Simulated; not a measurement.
What PBE and r²SCAN cost for CaHg3

The system is a crystal of composition CaHg3. A relaxation of cell and atoms at the r²SCAN level (4 atoms, 7×7×7 k mesh) needed 21 s, on 2 threads of an AMD EPYC 7R43 (Zen 3), building on an earlier run. Every run below took under five minutes.

Starting cell: 4 atoms, space group Pm-3m, edges of 4.628 Å, angles of 90°, 24.78 Å³ per atom. Relaxation of cell and atoms, run with an electronic-structure code. Further output: DOS, Bader charges, populations and fields on a grid. Settings: plane waves to 500 eV with PAW; a 7×7×7 k mesh; no spin polarisation; started from an earlier run. r²SCAN took 21 s on 2 threads of an AMD EPYC 7R43 (Zen 3). Result: relaxed volume 25.11 Å³/atom, no gap.

Starting cell: 4 atoms, space group Pm-3m, edges of 6.256 Å, angles of 90°, 61.22 Å³ per atom. Relaxation of cell and atoms, run with an electronic-structure code. Settings: plane waves to 420 eV with PAW; an 8×8×8 k mesh; no spin polarisation. PBE took 78 s on 1 thread of an Intel Xeon Platinum 8375C (Ice Lake). Result: relaxed volume 65.84 Å³/atom, no gap.

The r²SCAN run was launched with:
    dft run input.yaml --threads 2 --pin off --max-ram 2560MiB --backend cpu --events-out ev --progress --plain --runs-dir out

Each time is the wall time of a single run on a shared host, where other jobs can slow it. The program was a development build of December 2026, and later builds may differ in speed. The results hold for the settings shown, and need not be converged.
